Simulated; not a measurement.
# How long does CCSD(T) take for C4H7NSSi?

C4H7NSSi (SMILES N[SiH]1C=CC=C1S) has 14 atoms, and is taken here as neutral and with spin multiplicity 1. A run at the CCSD(T)/def2-SVP level (141 basis functions) needed 84 s, on 2 threads of an Intel Xeon at 2.5 GHz (Skylake/Cascade Lake). Every run below took under five minutes.

Neighbour distances include: C–S 1.75 Å, Si–N 1.73 Å, Si–C 1.88 to 1.91 Å, C–C 1.35 to 1.48 Å. Single points, run with an electronic-structure code. Each run used 2 threads of an Intel Xeon at 2.5 GHz (Skylake/Cascade Lake).

| Method | Basis | Energy (hartree) | Correlation energy (hartree) | Wall time | Notes |
| --- | --- | --- | --- | --- | --- |
| MP2 | def2-TZVPP (337 functions) | −897.69920 | −1.13658 | 67 s | 15 frozen orbitals |
| CCSD(T) | def2-SVP (141 functions) | −897.09452 | −1.01461 | 84 s | 15 frozen orbitals |

No ratio is drawn from the two times, since the runs differ in settings.

Another geometry was used too. Neighbour distances include: C–S 1.75 Å, Si–N 1.72 Å, Si–C 1.88 to 1.90 Å, C–C 1.34 to 1.45 Å. Single point, computed with an electronic-structure code. Settings: def2-SVP (141 functions); no search from other starts. r²SCAN-D4 took 13 s on 2 threads of an Intel Xeon at 2.5 GHz (Skylake/Cascade Lake). Result: energy −898.51678 hartree, HOMO–LUMO gap 2.92 eV.

The CCSD(T)/def2-SVP run was launched with `dft run input.yaml --threads 2 --pin off --max-ram 5220MiB --events-out events.jsonl --progress --plain --runs-dir runs`.

Each time is the wall time of a single run on a host shared with other jobs, which makes it rough. The times of the program are those of a development build of December 2026. Unless noted, its times include a search for a lower state from other starts. The results hold for the settings shown, and need not be converged.
